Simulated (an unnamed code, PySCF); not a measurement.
The cost of calculations on NaH2O

NaH2O has 4 atoms, and is taken here with a charge of +1 and with spin multiplicity 1. A run at the CCSD(T)/def2-TZVPPD level (109 basis functions) took 4.0 s in the unnamed code, on 2 threads of an Arm Neoverse V1.

Neighbour distances: Na–O 2.21 Å, O–H 0.96 Å. Single points, run with the unnamed code. Hardware for each run: 2 threads of an Arm Neoverse V1.

Method     Basis                        Energy (hartree)  Correlation energy (hartree)  HOMO–LUMO gap (eV)  Wall time  Notes
PBE-D4     def2-TZVPPD (109 functions)  −238.38627        –                             –                   0.70 s
revPBE-D4  def2-TZVPPD (109 functions)  −238.52341        –                             –                   0.70 s
B97M-V     def2-TZVPPD (109 functions)  −238.52214        –                             –                   3.3 s
r²SCAN-D4  def2-TZVPPD (109 functions)  −238.51965        –                             –                   2.1 s
HF         STO-3G (16 functions)        −234.80898        –                             –                   0.05 s
B3LYP-D4   def2-TZVPPD (109 functions)  −238.60189        –                             –                   1.1 s
PBE0-D4    def2-TZVPPD (109 functions)  −238.40389        –                             9.30                1.4 s
ωB97M-V    def2-TZVPPD (109 functions)  −238.54383        –                             –                   3.5 s
B2PLYP     def2-TZVPPD (109 functions)  −238.47026        –                             –                   1.5 s      2 frozen orbitals
MP2        def2-QZVPPD (190 functions)  −238.24852        −0.46643                      –                   2.0 s      2 frozen orbitals
CCSD(T)    def2-TZVPPD (109 functions)  −238.21511        −0.44285                      –                   4.0 s      2 frozen orbitals

On like hardware and at like settings, ωB97M-V/def2-TZVPPD took about 1.1 times as long as B97M-V/def2-TZVPPD, B2PLYP/def2-TZVPPD about 0.46 times and CCSD(T)/def2-TZVPPD about 1.2 times. A ratio under one can come from fewer iterations or a quieter host. No ratio to B97M-V/def2-TZVPPD is drawn for MP2/def2-QZVPPD, since the runs differ in settings.

Another geometry was used too. Neighbour distances: Na–O 2.19 Å, O–H 0.97 Å. Single points, run with PySCF 2.14.0 (with in-house routines). Settings: def2-TZVP (75 functions); density fitting. Each one ran with 1 thread of an Arm Neoverse V1.

Method         Energy (hartree)  HOMO–LUMO gap (eV)
PBE-D3(BJ)     −238.38312        6.74
r²SCAN-D3(BJ)  −238.51651        8.12
HF             −237.76892        15.79
B3LYP-D3(BJ)   −238.59921        8.58

No ratio to PBE-D3(BJ) is drawn for r²SCAN-D3(BJ) or B3LYP-D3(BJ), because of different settings or a very short run.

The CCSD(T)/def2-TZVPPD run was launched with:
    dft run in.yaml --threads 2 --pin off --events-out ev --progress --plain --max-ram 5222MiB

Each time is the wall time of a single run on a host shared with other jobs, which makes it rough. The times of the unnamed code are those of a development build of December 2026. Unless noted, its times include a search for a lower state from other starts. The results hold for the settings shown, and need not be converged.
